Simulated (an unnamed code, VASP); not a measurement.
Zn6Se6: results and run times by method

The system is a slab of composition Zn6Se6. A relaxation of the atoms at the r²SCAN level (12 atoms, 8×6×1 k mesh) took 3.8 min in the unnamed code, on 4 threads of an Intel Xeon 6975P-C (Granite Rapids).

Starting cell: 12 atoms, edges of 4.006, 5.666 and 24.016 Å, angles of 90°. Relaxation of the atoms, computed with the unnamed code. Further output: fields on a grid. Settings: plane waves to 500 eV with PAW (an earlier set); an 8×6×1 k mesh; no spin polarisation. r²SCAN took 3.8 min on 4 threads of an Intel Xeon 6975P-C (Granite Rapids). Result: gap 2.26 eV.

Another structure of this composition, at the start: 12 atoms, edges of 4.053, 5.732 and 25.132 Å, angles of 90°. Relaxation of the atoms, run with VASP 6.6.1. Settings: plane waves to 520 eV with PAW (Se, Zn); a 7×5×1 k mesh; no spin polarisation; PBE. Result: gap 1.63 eV.

The r²SCAN run was launched with:
    dft run input.yaml --threads 4 --pin off --max-ram 12288MiB --backend cpu --events-out ev --progress --plain --runs-dir out

Each time is the wall time of a single run on a host shared with other jobs, which makes it rough. The unnamed code was a development build of December 2026, and later builds may differ in speed. Gaps lie between the cell's highest filled and lowest empty level on the k mesh. Results belong to these settings; their convergence is not shown here.
